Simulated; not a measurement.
# HgH3 at 2 levels of theory: results, times and hardware

The system is a crystal of composition HgH3. A run at the r²SCAN level (8 atoms, 4×4×4 k mesh) finished in 22 s, on 1 thread of an Intel Xeon Platinum 8488C (Sapphire Rapids), building on an earlier run.

Cell: 8 atoms, space group Pm-3m, edges of 7.167 Å, angles of 90°, 46.01 Å³ per atom. Single points, computed with an electronic-structure code. Settings: no spin polarisation. Each run used 1 thread of an Intel Xeon Platinum 8488C (Sapphire Rapids).
- PBE (plane waves to 420 eV with PAW; 2×2×2 mesh; also forces and stress): 1.6 s; gap 4.85 eV, pressure 0.0 GPa, largest force 0.014 eV/Å
- r²SCAN (plane waves to 500 eV with PAW; 4×4×4 mesh; started from an earlier run; also analysis of states): 22 s; gap 5.35 eV

No ratio is drawn from the two times, since the runs differ in settings.

The r²SCAN run was launched with `dft run input.yaml --threads 1 --pin off --max-ram 2560MiB --backend cpu --events-out ev --progress --plain --runs-dir out`.

Each time is the wall time of a single run on a shared host, where other jobs can slow it. The program was a development build of December 2026, and later builds may differ in speed. Gaps are read on the k mesh, which can miss the band edges. The results hold for the settings shown, and need not be converged.
